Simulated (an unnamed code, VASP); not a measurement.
How long does HSE06 take for LaPd3?

The system is a crystal of composition LaPd3. A run at the HSE06 level (4 atoms, 6×6×6 k mesh) finished in 3.1 min in the unnamed code, on 2 threads of an Arm Neoverse N1.

Cell: 4 atoms, space group Pm-3m, edges of 4.230 Å, angles of 90°, 18.92 Å³ per atom. Single points with forces and stress, computed with the unnamed code. Settings: no spin polarisation. Each run used 2 threads of an Arm Neoverse N1.

Method  Basis        k mesh  Gap (eV)  Pressure (GPa)  Wall time  Notes
PBE     PAW, 420 eV  8×8×8   none      0.0             4.9 s
r²SCAN  PAW, 500 eV  8×8×8   none      −2.4            17 s       also populations and fields on a grid
HSE06   PAW, 420 eV  6×6×6   none      −1.9            3.1 min    also populations and fields on a grid

No ratio to PBE is drawn for r²SCAN or HSE06, since the runs differ in settings.

Starting cell: 4 atoms, space group Pm-3m, edges of 4.242 Å, angles of 90°, 19.08 Å³ per atom. Relaxations of cell and atoms, computed with VASP 6.6.1. Settings: an 8×8×8 k mesh; no spin polarisation.

Method  Basis                 Relaxed volume (Å³/atom)  Gap (eV)
PBEsol  PAW (La, Pd), 500 eV  17.86                     none
r²SCAN  PAW (La, Pd), 550 eV  18.55                     none

The HSE06 run was launched with:
    dft run input.yaml --threads 2 --pin off --max-ram 2662MiB --backend cpu --events-out ev --progress --plain --runs-dir out

Times are wall-clock times, each measured once on a host shared with other jobs, which makes it rough. The unnamed code was a development build of December 2026, and later builds may differ in speed. Results belong to these settings; their convergence is not shown here.
